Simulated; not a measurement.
Timings for Al2NH4SOCl: LDA, CCSD(T) and more

Al2NH4SOCl (SMILES [OH][AlH][NH][Al]([SH])[Cl]) has 10 atoms, and is taken here as neutral and with spin multiplicity 1. A run at the CCSD(T)/def2-TZVPP level (286 basis functions) finished in 4.3 min, on 4 threads of an Arm Neoverse V1. Every run below took under five minutes.

Neighbour distances include: Al–Cl 2.09 Å, Al–S 2.17 Å, Al–O 1.69 Å, Al–N 1.77 to 1.79 Å. Single points, run with an electronic-structure code. Hardware for each run: 4 threads of an Arm Neoverse V1.

Method      Basis                       Energy (hartree)  Correlation energy (hartree)  HOMO–LUMO gap (eV)  Dipole (D)  Wall time  Notes
LDA         def2-TZVPP (286 functions)  −1470.03470       –                             4.93                –           1.9 s
revPBE-D4   def2-TZVPP (286 functions)  −1475.70052       –                             5.10                –           2.9 s
B97M-V      def2-TZVPP (286 functions)  −1475.62944       –                             5.54                –           12 s
r²SCAN-D4   def2-TZVPP (286 functions)  −1475.82302       –                             5.75                3.54        7.5 s      also forces
HSE06-D4    def2-TZVPP (286 functions)  −1475.30240       –                             6.30                –           6.0 s
PBE0-D4     def2-TZVPP (286 functions)  −1475.33606       –                             7.07                –           5.5 s
r²SCANh-D4  def2-TZVPP (286 functions)  −1475.80834       –                             6.45                –           8.5 s
B2PLYP      def2-TZVPP (286 functions)  −1475.42036       –                             –                   –           8.0 s      22 frozen orbitals
MP2         def2-QZVPP (514 functions)  −1473.96970       −1.04519                      –                   –           28 s       22 frozen orbitals
RPA@PBE     def2-TZVPP (286 functions)  −1474.37304       −1.56621                      –                   –           7.5 s      22 frozen orbitals
CCSD(T)     def2-TZVPP (286 functions)  −1473.93253       −1.05299                      –                   –           4.3 min    22 frozen orbitals

With matching settings and hardware, B2PLYP/def2-TZVPP took about 4.3 times as long as LDA/def2-TZVPP, RPA@PBE/def2-TZVPP about 4.1 times and CCSD(T)/def2-TZVPP about 140 times. No ratio to LDA/def2-TZVPP is drawn for r²SCAN-D4/def2-TZVPP or MP2/def2-QZVPP, since the runs differ in settings.

The CCSD(T)/def2-TZVPP run was launched with:
    dft run in.yaml --threads 4 --pin off --events-out ev --progress --plain --max-ram 10444MiB

Each time is the wall time of a single run on a shared host, where other jobs can slow it. The times of the program are those of a development build of December 2026. Unless noted, its times include a search for a lower state from other starts. The results hold for the settings shown, and need not be converged.
